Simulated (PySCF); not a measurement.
# The cost of calculations on Si3H7Cl

Si3H7Cl (SMILES [SiH3][SiH2][SiH2]Cl) has 11 atoms, and is taken here as neutral and with spin multiplicity 1. A TDDFT calculation at the PBE0/def2-SVPD level (155 basis functions) took 23 s in PySCF, on 1 thread of an Arm Neoverse N1.

Neighbour distances: Si–Cl 2.04 Å, Si–Si 2.32 Å, Si–H 1.46 to 1.47 Å. TDDFT calculations with polarisability, computed with PySCF 2.14.0 (with in-house routines). Settings: def2-SVPD (155 functions); density fitting. Each run used 1 thread of an Arm Neoverse N1.
- HCTH407 (6 singlets and 5 triplets; Tamm–Dancoff; continuum solvent, chloroform): 17 s; lowest singlet excitation 5.89 eV, HOMO–LUMO gap 5.65 eV
- PBE0 (6 singlets and 2 triplets): 23 s; lowest singlet excitation 6.24 eV, HOMO–LUMO gap 7.42 eV

No cost ratio is given, since the runs differ in settings.

Times are wall-clock times, each measured once on a host shared with other jobs, which makes it rough. Results belong to these settings; their convergence is not shown here.
